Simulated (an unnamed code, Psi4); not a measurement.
The cost of calculations on C3HF3

C3HF3 has 7 atoms, and is taken here with a charge of +1 and with spin multiplicity 2. A run at the CCSD(T)/cc-pVDZ level (89 basis functions) finished in 3.5 min in the unnamed code, on 1 thread of an Intel Xeon Platinum 8488C (Sapphire Rapids).

Neighbour distances: C–F 1.34 Å, C–C 1.20 to 1.46 Å, C–H 1.07 Å. Single points, computed with the unnamed code. Settings: cc-pVDZ (89 functions); unrestricted. Hardware for each run: 1 thread of an Intel Xeon Platinum 8488C (Sapphire Rapids).

Method    Energy (hartree)  Correlation energy (hartree)  Wall time  Notes
PBE       −413.54212        –                             88 s
revPBE    −413.83782        –                             73 s
HF        −412.05845        –                             28 s
B3LYP     −413.95159        –                             2.8 min
HSE06     −413.52102        –                             3.0 min
PBE0      −413.53805        –                             3.0 min
PBE-QIDH  −413.38149        –                             2.2 min    6 frozen orbitals
MP2       −412.93748        −0.87903                      77 s       6 frozen orbitals
RPA@PBE   −413.33109        −1.37820                      1.7 min    6 frozen orbitals
CCSD(T)   −412.99063        −0.93218                      3.5 min    6 frozen orbitals

No ratio to PBE is drawn for the higher levels, because of different settings or searches for a lower state. MP2 gives 94 % of the correlation energy of CCSD(T).

The geometry is the same as above. Single points, computed with Psi4 1.11. Settings: cc-pVDZ (89 functions); unrestricted.

Method      Energy (hartree)  Correlation energy (hartree)  Notes
PBE         −413.54212        –
M06-L       −413.91110        –
HF          −412.05845        –                             also forces
PBE0        −413.53805        –
DSD-PBEP86  −413.23428        –                             6 frozen orbitals; density fitting for correlation
MP2         −412.93748        −0.87903                      6 frozen orbitals
MP3         −412.95323        −0.89478                      6 frozen orbitals
CCSD        −412.96700        −0.90855                      6 frozen orbitals

MP2 gives 97 % of the correlation energy of CCSD.

The CCSD(T) run was launched with:
    dft run job.yaml --threads 1 --pin off --max-ram 3480MiB --events-out events.jsonl --progress --plain --runs-dir runs

Times are wall-clock times, each measured once on a host shared with other jobs, which makes it rough. The unnamed code was a development build of December 2026, and later builds may differ in speed. Unless noted, its times include a search for a lower state from other starts. Results belong to these settings; their convergence is not shown here.
